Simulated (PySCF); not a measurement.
# The cost of calculations on C3H4N2O2S

C3H4N2O2S (SMILES CS(=O)c1ncno1) has 12 atoms, and is taken here as neutral and with spin multiplicity 1. A TDDFT calculation at the PBE0/def2-SVPD level (205 basis functions) needed 25 s in PySCF, on 1 thread of an AMD EPYC 7B13 (Zen 3). Every run below took under five minutes.

Neighbour distances include: S–O 1.45 Å, C–S 1.83 to 1.85 Å, N–O 1.36 Å, C–O 1.33 Å. TDDFT calculations with polarisability, computed with PySCF 2.14.0 (with in-house routines). Settings: def2-SVPD (205 functions); density fitting.

| Method | Lowest singlet excitation (eV) | HOMO–LUMO gap (eV) | Wall time | Hardware | Notes |
| --- | --- | --- | --- | --- | --- |
| B97-D | 4.00 | 3.78 | 71 s | 1 thread, Intel Xeon at 2.7 GHz | 6 singlets and 2 triplets |
| PBE0 | 4.83 | 6.01 | 25 s | 1 thread, AMD EPYC 7B13 (Zen 3) | 6 singlets and 2 triplets |

No cost ratio is given, since the runs differ in hardware and settings.

Each time is the wall time of a single run on a shared host, where other jobs can slow it. Results belong to these settings; their convergence is not shown here.
